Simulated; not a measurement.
# C5H10N: results and run times by method

C5H10N (SMILES C=[N+](C)C=CC) has 16 atoms, and is taken here with a charge of +1 and with spin multiplicity 1. A run at the r²SCAN-D4/def2-SVP level (134 basis functions) took 1.8 s, on 4 threads of an Arm Neoverse V1. Every run below took under ten seconds.

Neighbour distances: C–N 1.28 to 1.44 Å, C–C 1.34 to 1.48 Å, C–H 1.08 to 1.09 Å. Single points, computed with an electronic-structure code. Each one ran with 4 threads of an Arm Neoverse V1.
- r²SCAN-D4 (def2-SVP, 134 functions; no search from other starts): 1.8 s; energy −250.67258 hartree
- HF (STO-3G, 40 functions): 0.14 s; energy −246.35591 hartree

No cost ratio is given, since the runs differ in settings.

The r²SCAN-D4/def2-SVP run was launched with `dft run input.yaml --threads 4 --pin off --max-ram 7830MiB --events-out events.jsonl --progress --plain --runs-dir runs`.

Times are wall-clock times, each measured once on a host shared with other jobs, which makes it rough. The times of the program are those of a development build of December 2026. Unless noted, its times include a search for a lower state from other starts. Results belong to these settings; their convergence is not shown here.
